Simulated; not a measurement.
# How long does CCSD(T) take for C4H2Cl2Hf?

C4H2Cl2Hf (SMILES C#[C][Hf]([Cl])([Cl])[C]#C) has 9 atoms, and is taken here as neutral and with spin multiplicity 1. A run at the CCSD(T)/def2-TZVPP level (292 basis functions) finished in 13 min, on 4 threads of an Arm Neoverse V1.

Neighbour distances: Hf–Cl 2.33 Å, Hf–C 2.16 Å, C–C 1.22 Å, C–H 1.07 Å. Single points, run with an electronic-structure code. Settings: core potential. Each run used 4 threads of an Arm Neoverse V1.

| Method | Basis | Energy (hartree) | Correlation energy (hartree) | HOMO–LUMO gap (eV) | Dipole (D) | Wall time | Notes |
| --- | --- | --- | --- | --- | --- | --- | --- |
| LDA | def2-TZVPP (292 functions) | −1117.67250 | – | 3.94 | – | 3.2 s |  |
| revPBE-D4 | def2-TZVPP (292 functions) | −1122.05380 | – | 4.02 | – | 5.0 s |  |
| B97M-V | def2-TZVPP (292 functions) | −1121.97683 | – | 4.39 | – | 22 s |  |
| r²SCAN-D4 | def2-TZVPP (292 functions) | −1122.06672 | – | 4.38 | 2.00 | 12 s | also forces |
| HSE06-D4 | def2-TZVPP (292 functions) | −1121.66156 | – | 5.17 | – | 8.0 s |  |
| PBE0-D4 | def2-TZVPP (292 functions) | −1121.68683 | – | 5.94 | – | 7.5 s |  |
| r²SCAN0-D4 | def2-TZVPP (292 functions) | −1121.99148 | – | 6.19 | – | 13 s |  |
| PBE-QIDH | def2-TZVPP (292 functions) | −1121.40849 | – | – | – | 13 s | 14 frozen orbitals |
| MP2 | def2-QZVPP (509 functions) | −1120.72133 | −1.40389 | – | – | 39 s | 14 frozen orbitals |
| RPA@PBE | def2-TZVPP (292 functions) | −1121.20838 | −2.00949 | – | – | 13 s | 14 frozen orbitals |
| CCSD(T) | def2-TZVPP (292 functions) | −1120.66901 | −1.38316 | – | – | 13 min | 14 frozen orbitals |

With matching settings and hardware, PBE-QIDH/def2-TZVPP took about 4.1 times as long as LDA/def2-TZVPP, RPA@PBE/def2-TZVPP about 4.1 times and CCSD(T)/def2-TZVPP about 250 times. No ratio to LDA/def2-TZVPP is drawn for r²SCAN-D4/def2-TZVPP or MP2/def2-QZVPP, since the runs differ in settings.

The CCSD(T)/def2-TZVPP run was launched with `dft run in.yaml --threads 4 --pin off --events-out ev --progress --plain --max-ram 11315MiB`.

Each time is the wall time of a single run on a host shared with other jobs, which makes it rough. The times of the program are those of a development build of December 2026. Unless noted, its times include a search for a lower state from other starts. The results hold for the settings shown, and need not be converged.
